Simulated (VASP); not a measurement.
# AcRu: results and run times by method

The system is a periodic cell of composition AcRu. A run at the r²SCAN level (2 atoms, 10×10×10 k mesh) finished in 14 min in VASP, with 1 MPI rank on an Intel Xeon.

Cell: 2 atoms, edges of 3.719, 3.719 and 3.634 Å, angles of 90°, 25.13 Å³ per atom. Single point with forces and stress, run with VASP 6.6.1. Settings: plane waves to 500 eV with PAW (Ac, Ru_pv); a 6×6×4 k mesh; no spin polarisation. PBE took 16 s with 1 MPI rank on an Intel Xeon. Result: no gap, pressure 0.0 GPa.

Another cell: 2 atoms, space group Cmmm, edges of 3.686, 3.686 and 3.685 Å, angles of 90°, 90° and 88.9°, 25.03 Å³ per atom. Single point with forces and stress, run with VASP 6.6.1. Settings: plane waves to 800 eV with PAW (Ac, Ru_pv); a 10×10×10 k mesh; no spin polarisation. r²SCAN took 14 min with 1 MPI rank on an Intel Xeon. Result: no gap, pressure 0.1 GPa.

The time of r²SCAN includes a first step with PBE, which took 3.9 min.

Each step of the r²SCAN run was launched with `mpirun -np 1 vasp_std > vasp.out`.

Times are wall-clock times, each measured once on a host shared with other jobs, which makes it rough. Results belong to these settings; their convergence is not shown here.
